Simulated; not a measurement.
# What PBE and CCSD(T) cost for B2H5Cl

B2H5Cl has 8 atoms, and is taken here with a charge of +1 and with spin multiplicity 2. A run at the CCSD(T)/def2-TZVPP level (174 basis functions) needed 5.2 min, on 4 threads of an Arm Neoverse V1, building on an earlier run.

Neighbour distances: B–Cl 1.78 Å, B–B 1.76 Å, B–H 1.20 to 1.34 Å. Single points, run with an electronic-structure code. Settings: unrestricted. Each run used 4 threads of an Arm Neoverse V1.
- PBE-D4 (def2-TZVP, 129 functions; no search from other starts; started from an earlier run): 1.7 s; energy −512.26542 hartree
- r²SCAN-D4 (def2-TZVP, 129 functions; no search from other starts; started from an earlier run): 3.3 s; energy −512.47322 hartree
- PBE0-D4 (def2-TZVP, 129 functions): 3.0 s; energy −512.31064 hartree
- CCSD(T) (def2-TZVPP, 174 functions; 7 frozen orbitals; no search from other starts; started from an earlier run): 5.2 min; energy −511.89634 hartree, correlation energy −0.47298 hartree

No ratio to PBE-D4/def2-TZVP is drawn for r²SCAN-D4/def2-TZVP, PBE0-D4/def2-TZVP or CCSD(T)/def2-TZVPP, because of different settings or a start from an earlier run.

The CCSD(T)/def2-TZVPP run was launched with `dft run in.yaml --threads 4 --pin off --events-out ev --progress --plain --max-ram 3916MiB`.

Times are wall-clock times, each measured once on a host shared with other jobs, which makes it rough. The program was a development build of December 2026, and later builds may differ in speed. Unless noted, its times include a search for a lower state from other starts. Results belong to these settings; their convergence is not shown here.
